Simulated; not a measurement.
# In11As12H32 at 5 levels of theory: results, times and hardware

In11As12H32 has 55 atoms, and is taken here with a charge of +1 and with spin multiplicity 1. A run at the MP2/def2-SVP level (830 basis functions) finished in 21 s, on one NVIDIA H100 GPU and 11 threads of an AMD EPYC 7R13 (Zen 3), building on an earlier run. Every run below took under a minute.

Neighbour distances: In–As 2.60 to 2.77 Å, In–H 1.71 to 1.74 Å, As–H 1.51 to 1.52 Å. Single points, computed with an electronic-structure code. Settings: no search from other starts; core potential; started from an earlier run. Each run used one NVIDIA H100 GPU and 11 threads of an AMD EPYC 7R13 (Zen 3).
- PBE-D4 (def2-TZVP, 1318 functions; density fitting): 12 s; energy −28937.58559 hartree, HOMO–LUMO gap 3.10 eV
- r²SCAN-D4 (def2-TZVP, 1318 functions; density fitting; also forces): 16 s; energy −28942.28312 hartree, HOMO–LUMO gap 3.49 eV
- PBE0-D4 (def2-TZVP, 1318 functions; density fitting): 17 s; energy −28938.40734 hartree, HOMO–LUMO gap 4.70 eV
- r²SCANh-D4 (def2-TZVP, 1318 functions; density fitting; also forces): 25 s; energy −28942.07563 hartree, HOMO–LUMO gap 4.06 eV
- MP2 (def2-SVP, 830 functions; 152 frozen orbitals): 21 s; energy −28911.16809 hartree, correlation energy −3.97579 hartree

No ratio to PBE-D4/def2-TZVP is drawn for the higher levels, because of different settings or a start from an earlier run.

The MP2/def2-SVP run was launched with `dft run in.yaml --threads 11 --pin off --events-out ev --progress --plain --max-ram 174080MiB --backend cuda --devices 0, --max-vram 75GiB`.

Each time is the wall time of a single run on a host shared with other jobs, which makes it rough. The program was a development build of December 2026, and later builds may differ in speed. The results hold for the settings shown, and need not be converged.
